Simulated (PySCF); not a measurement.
What mPW1PW91 and PBE0 cost for C8H13Cl

C8H13Cl (SMILES ClC1CC2CCCC2C1) has 22 atoms, and is taken here as neutral and with spin multiplicity 1. A run at the PBE0/def2-SVP level (195 basis functions) finished in 17 s in PySCF, on 1 thread of an AMD EPYC 7B13 (Zen 3).

Neighbour distances: C–Cl 1.79 Å, C–C 1.52 to 1.55 Å, C–H 1.09 Å. NMR calculation, run with PySCF 2.14.0 (with in-house routines). Settings: pcSseg-1 (225 functions); density fitting; continuum solvent, methanol. mPW1PW91 took 41 s on 1 thread of an AMD EPYC 7B13 (Zen 3). Result: mean C shielding 140.1 ppm, mean H shielding 29.47 ppm, HOMO–LUMO gap 9.08 eV.

The geometry is the same as above. Single point, run with PySCF 2.14.0 (with in-house routines). Settings: def2-SVP (195 functions); density fitting; continuum solvent, methanol. PBE0 took 17 s on 1 thread of an AMD EPYC 7B13 (Zen 3). Result: energy −772.00444 hartree, HOMO–LUMO gap 9.26 eV, dipole 2.61 D.

Each time is the wall time of a single run on a host shared with other jobs, which makes it rough. Results belong to these settings; their convergence is not shown here.
